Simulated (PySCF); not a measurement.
# Timings for GeSiNH4Br3: PBE, CCSD(T) and more

GeSiNH4Br3 has 10 atoms, and is taken here as neutral and with spin multiplicity 1. A run at the CCSD(T)/def2-SVP level (180 basis functions) took 3.9 min in PySCF, on 4 threads of an Arm Neoverse V2.

Neighbour distances include: Ge–Br 2.29 Å, Ge–N 1.80 Å, Si–N 1.73 Å, Si–H 1.48 to 1.49 Å. Single points, run with PySCF 2.14.0. Settings: def2-TZVPP (321 functions); density fitting. Hardware for each run: 2 threads of an Intel Xeon 6975P-C (Granite Rapids).

| Method | Energy (hartree) | HOMO–LUMO gap (eV) | Dipole (D) | Wall time | Notes |
| --- | --- | --- | --- | --- | --- |
| PBE-D4 | −10144.64830 | 3.78 | 1.73 | 34 s |  |
| SVWN5 | −10130.94186 | 3.63 | 1.79 | 27 s |  |
| r²SCAN-D4 | −10146.22882 | 4.29 | 1.80 | 49 s |  |
| B3LYP-D4 | −10146.50439 | 5.49 | 1.78 | 30 s |  |
| PBE0-D4 | −10145.00531 | 6.03 | 1.78 | 27 s |  |
| ωB97M-V | −10145.74657 | 10.23 | 1.77 | 2.0 min |  |
| PBE-QIDH | −10143.47950 | – | – | 29 s | 62 frozen orbitals |

At the same numerical settings on the same kind of machine, r²SCAN-D4 took about 1.4 times as long as PBE-D4, ωB97M-V about 3.5 times and PBE-QIDH about 0.84 times. A ratio under one can come from fewer iterations or a quieter host.

Neighbour distances include: Ge–Br 2.29 Å, Ge–N 1.80 Å, Si–N 1.73 Å, Si–H 1.48 to 1.49 Å. Single points, computed with PySCF 2.14.0. Settings: density fitting. Hardware for each run: 4 threads of an Arm Neoverse V2.

| Method | Basis | Energy (hartree) | Correlation energy (hartree) | Wall time | Notes |
| --- | --- | --- | --- | --- | --- |
| MP2 | def2-TZVPP (321 functions) | −10139.61281 | −1.06073 | 24 s | 57 frozen orbitals |
| CCSD(T) | def2-SVP (180 functions) | −10138.08200 | −0.91941 | 3.9 min | 57 frozen orbitals |

No ratio is drawn from the two times, since the runs differ in settings.

The CCSD(T)/def2-SVP run was launched with `python input.py`.

Each time is the wall time of a single run on a host shared with other jobs, which makes it rough. Results belong to these settings; their convergence is not shown here.
